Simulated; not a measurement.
# Timings for C2H9BO3Si: PBE, CCSD(T) and more

C2H9BO3Si has 16 atoms, and is taken here as neutral and with spin multiplicity 1. A run at the CCSD(T)/def2-TZVPP level took 11 s, on one NVIDIA H100 GPU and 2 threads of an AMD EPYC 7R13 (Zen 3). Every run below took under a minute.

Neighbour distances include: Si–O 1.68 Å, C–O 1.40 Å, B–O 1.36 to 1.37 Å, Si–H 1.49 Å. Single points, run with an electronic-structure code. Settings: def2-TZVPP.

| Method | Energy (hartree) | Dipole (D) | Wall time | Hardware | Notes |
| --- | --- | --- | --- | --- | --- |
| LDA | −618.13957 | 0.91 | 5.1 s | 8 threads, Intel Xeon at 2.5 GHz (Skylake/Cascade Lake) | also forces |
| PBE-D4 | −621.41908 | 0.90 | 6.3 s | 8 threads, Intel Xeon at 2.5 GHz (Skylake/Cascade Lake) | also forces |
| B97M-V | −621.83286 | 0.98 | 21 s | 8 threads, Intel Xeon at 2.5 GHz (Skylake/Cascade Lake) | also forces |
| r²SCAN-D4 | −621.76074 | 0.91 | 11 s | 8 threads, Intel Xeon at 2.5 GHz (Skylake/Cascade Lake) | also forces |
| B3LYP-D4 | −622.01745 | 0.88 | 14 s | 8 threads, Intel Xeon at 2.5 GHz (Skylake/Cascade Lake) | also forces |
| PBE0-D4 | −621.47027 | 0.86 | 17 s | 8 threads, Intel Xeon at 2.5 GHz (Skylake/Cascade Lake) | also forces |
| ωB97M-V | −621.81598 | 0.89 | 33 s | 8 threads, Intel Xeon at 2.5 GHz (Skylake/Cascade Lake) | also forces |
| B2PLYP | −621.59840 | – | 33 s | 8 threads, Intel Xeon at 2.5 GHz (Skylake/Cascade Lake) |  |
| MP2 | −620.79101 | – | 19 s | 8 threads, Intel Xeon at 2.5 GHz (Skylake/Cascade Lake) |  |
| CCSD(T) | −620.89216 | – | 11 s | 1 × NVIDIA H100 + 2 threads, AMD EPYC 7R13 (Zen 3) |  |

At the same numerical settings on the same kind of machine, r²SCAN-D4 took about 1.8 times as long as PBE-D4, and ωB97M-V about 5.3 times. No ratio to PBE-D4 is drawn for B2PLYP, MP2 or CCSD(T), since the runs differ in hardware or settings.

The MP2 run was launched with `dft run input.yaml --threads 8 --pin off --max-ram 18432MiB --backend cpu --events-out ev --progress --plain --runs-dir out`.

Each time is the wall time of a single run on a shared host, where other jobs can slow it. Other jobs may have used the GPU too. The times of the program are those of a development build of December 2026. Unless noted, its times include a search for a lower state from other starts. The results hold for the settings shown, and need not be converged.
